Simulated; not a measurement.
# How long does CCSD(T) take for CHGeLiZn?

CHGeLiZn (SMILES [ZnH][C]1=[Ge+][Li-]1) has 5 atoms, and is taken here as neutral and with spin multiplicity 1. A run at the CCSD(T)/def2-TZVP level (147 basis functions) took 3.3 min, on 1 thread of an Intel Xeon at 2.5 GHz (Skylake/Cascade Lake). Every run below took under five minutes.

Neighbour distances include: Ge–C 1.76 Å, Zn–C 1.89 Å, Li–Ge 2.99 Å, Li–C 1.93 Å. Single points, run with an electronic-structure code. Hardware for each run: 1 thread of an Intel Xeon at 2.5 GHz (Skylake/Cascade Lake).

| Method | Basis | Energy (hartree) | Correlation energy (hartree) | HOMO–LUMO gap (eV) | Dipole (D) | Wall time | Notes |
| --- | --- | --- | --- | --- | --- | --- | --- |
| PBE0 | def2-TZVPD (168 functions) | −3902.01107 | – | 4.22 | 6.09 | 24 s | also forces |
| CCSD(T) | def2-TZVP (147 functions) | −3900.09489 | −1.07792 | – | – | 3.3 min | 15 frozen orbitals |

No ratio is drawn from the two times, since the runs differ in settings.

Another geometry was used too. Neighbour distances include: Ge–C 1.77 Å, Zn–C 1.92 Å, Li–Ge 2.82 Å, Li–C 1.88 Å. Single point, computed with an electronic-structure code. Settings: def2-SVP (91 functions); no search from other starts. r²SCAN-D4 took 6.0 s on 1 thread of an Intel Xeon at 2.5 GHz (Skylake/Cascade Lake). Result: energy −3901.97352 hartree.

The CCSD(T)/def2-TZVP run was launched with `dft run input.yaml --threads 1 --pin off --max-ram 2610MiB --events-out events.jsonl --progress --plain --runs-dir runs`.

Each time is the wall time of a single run on a shared host, where other jobs can slow it. The times of the program are those of a development build of December 2026. Unless noted, its times include a search for a lower state from other starts. Results belong to these settings; their convergence is not shown here.
